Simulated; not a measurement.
# The cost of calculations on C2H3AlSn

C2H3AlSn (SMILES [CH]1=[CH][Sn][AlH]1) has 7 atoms, and is taken here as neutral and with spin multiplicity 1. A run at the CCSD(T)/def2-SVP level (87 basis functions) took 10 s, on 1 thread of an Intel Xeon Platinum 8259CL (Cascade Lake). Every run below took under a minute.

Neighbour distances include: Al–Sn 2.69 Å, Sn–C 2.23 Å, Al–C 1.95 Å, C–C 1.37 Å. Single points, run with an electronic-structure code. Settings: core potential. Each one ran with 1 thread of an Intel Xeon Platinum 8259CL (Cascade Lake).

| Method | Basis | Energy (hartree) | Correlation energy (hartree) | HOMO–LUMO gap (eV) | Dipole (D) | Wall time | Notes |
| --- | --- | --- | --- | --- | --- | --- | --- |
| PBE0 | def2-TZVPD (200 functions) | −534.51916 | – | 3.08 | 0.49 | 14 s | also forces |
| MP2 | def2-TZVPP (196 functions) | −533.42227 | −0.69661 | – | – | 13 s | 11 frozen orbitals |
| CCSD(T) | def2-SVP (87 functions) | −533.01673 | −0.46797 | – | – | 10 s | 11 frozen orbitals |

No ratio to PBE0/def2-TZVPD is drawn for MP2/def2-TZVPP or CCSD(T)/def2-SVP, since the runs differ in settings.

Another geometry was used too. Neighbour distances include: Al–Sn 2.68 Å, Sn–C 2.23 Å, Al–C 2.00 Å, C–C 1.36 Å. Single point, computed with an electronic-structure code. Settings: def2-SVP (87 functions); no search from other starts; core potential. r²SCAN-D4 took 2.8 s on 1 thread of an Intel Xeon Platinum 8259CL (Cascade Lake). Result: energy −534.54368 hartree.

The CCSD(T)/def2-SVP run was launched with `dft run input.yaml --threads 1 --pin off --max-ram 2610MiB --events-out events.jsonl --progress --plain --runs-dir runs`.

Each time is the wall time of a single run on a shared host, where other jobs can slow it. The program was a development build of December 2026, and later builds may differ in speed. Unless noted, its times include a search for a lower state from other starts. The results hold for the settings shown, and need not be converged.
